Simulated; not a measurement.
What HF and r²SCAN cost for Al2SiH4ClF

Al2SiH4ClF has 9 atoms, and is taken here as neutral and with spin multiplicity 1. A run at the r²SCAN-D4/def2-SVP level (106 basis functions) finished in 3.6 s, on 1 thread of an Intel Xeon 6975P-C (Granite Rapids). Every run below took under ten seconds.

Neighbour distances include: Al–Cl 2.03 Å, Al–Si 2.51 to 2.52 Å, Al–F 1.80 to 1.86 Å, Si–H 1.50 Å. Single points, run with an electronic-structure code. Hardware for each run: 1 thread of an Intel Xeon 6975P-C (Granite Rapids).

Method     Basis                     Energy (hartree)  HOMO–LUMO gap (eV)  Wall time  Notes
r²SCAN-D4  def2-SVP (106 functions)  −1336.26563       1.15                3.6 s      no search from other starts
HF         STO-3G (45 functions)     −1318.68867       –                   0.42 s

No cost ratio is given, since the runs differ in settings.

The r²SCAN-D4/def2-SVP run was launched with:
    dft run input.yaml --threads 1 --pin off --max-ram 2610MiB --events-out events.jsonl --progress --plain --runs-dir runs

Times are wall-clock times, each measured once on a shared host, where other jobs can slow it. The times of the program are those of a development build of December 2026. Unless noted, its times include a search for a lower state from other starts. Results belong to these settings; their convergence is not shown here.
